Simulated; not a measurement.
# Timings for HfO: PBE, CCSDT(Q) and more

HfO has 2 atoms, and is taken here as neutral and with spin multiplicity 5, which need not be its ground state. A run at the CCSDT(Q)/def2-TZVPP level (87 basis functions) took 48 s, on one NVIDIA H100 GPU and 2 threads of an AMD EPYC 7R13 (Zen 3). Every run below took under five minutes.

Neighbour distances: Hf–O 2.00 Å. Single points, computed with an electronic-structure code. Settings: core potential.

| Method | Basis | Energy (hartree) | Correlation energy (hartree) | Wall time | Hardware | Notes |
| --- | --- | --- | --- | --- | --- | --- |
| BLYP | def2-QZVPP (138 functions) | −123.06704 | – | 15 s | 1 × NVIDIA H100 + 2 threads, AMD EPYC 7R13 (Zen 3) | unrestricted |
| PBE | def2-QZVPP (138 functions) | −123.03427 | – | 15 s | 1 × NVIDIA H100 + 2 threads, AMD EPYC 7R13 (Zen 3) | unrestricted |
| B97M-V | def2-QZVPP (138 functions) | −123.07255 | – | 31 s | 1 × NVIDIA H100 + 2 threads, AMD EPYC 7R13 (Zen 3) | unrestricted |
| r²SCAN | def2-QZVPP (138 functions) | −123.08501 | – | 21 s | 1 × NVIDIA H100 + 2 threads, AMD EPYC 7R13 (Zen 3) | unrestricted |
| HF | def2-QZVPP (138 functions) | −122.27574 | – | 30 s | 1 thread, AMD EPYC 7R13 (Zen 3) | unrestricted |
| B3LYP | def2-QZVPP (138 functions) | −123.10828 | – | 20 s | 1 × NVIDIA H100 + 2 threads, AMD EPYC 7R13 (Zen 3) | unrestricted |
| PBE0 | def2-QZVPP (138 functions) | −123.00158 | – | 12 s | 1 × NVIDIA H100 + 2 threads, AMD EPYC 7R13 (Zen 3) | unrestricted |
| ωB97M-V | def2-QZVPP (138 functions) | −122.98632 | – | 19 s | 1 × NVIDIA H100 + 2 threads, AMD EPYC 7R13 (Zen 3) | unrestricted |
| B2PLYP | def2-QZVPP (138 functions) | −122.87625 | – | 25 s | 1 × NVIDIA H100 + 2 threads, AMD EPYC 7R13 (Zen 3) | 5 frozen orbitals; unrestricted |
| MP2 | def2-SVP (46 functions) | −122.44590 | −0.29633 | 5.0 s | 1 thread, Arm Neoverse V2 | no frozen orbitals; restricted open-shell; density fitting |
| RPA@PBE | def2-SVP (46 functions) | −122.46884 | −0.34351 | 47 s | 1 thread, Arm Neoverse V2 | 5 frozen orbitals; unrestricted |
| CCSD(T) | def2-QZVPP (138 functions) | −122.54844 | −0.27270 | 81 s | 1 × NVIDIA H100 + 2 threads, AMD EPYC 7R13 (Zen 3) | 5 frozen orbitals; unrestricted |
| CCSDT(Q) | def2-TZVPP (87 functions) | −122.52600 | −0.25503 | 48 s | 1 × NVIDIA H100 + 2 threads, AMD EPYC 7R13 (Zen 3) | 5 frozen orbitals; unrestricted |

No ratio to PBE/def2-QZVPP is drawn for the higher levels, because of different hardware or settings or searches for a lower state. A busy host probably lengthened the run of CCSDT(Q)/def2-TZVPP.

The CCSDT(Q)/def2-TZVPP run was launched with `dft run in.yaml --threads 2 --pin off --events-out ev --progress --plain --max-ram 24576MiB --backend cuda --devices 0, --max-vram 18GiB`.

Times are wall-clock times, each measured once on a shared host, where other jobs can slow it. Other jobs may have used the GPU too. The times of the program are those of a development build of December 2026. Unless noted, its times include a search for a lower state from other starts. The results hold for the settings shown, and need not be converged.
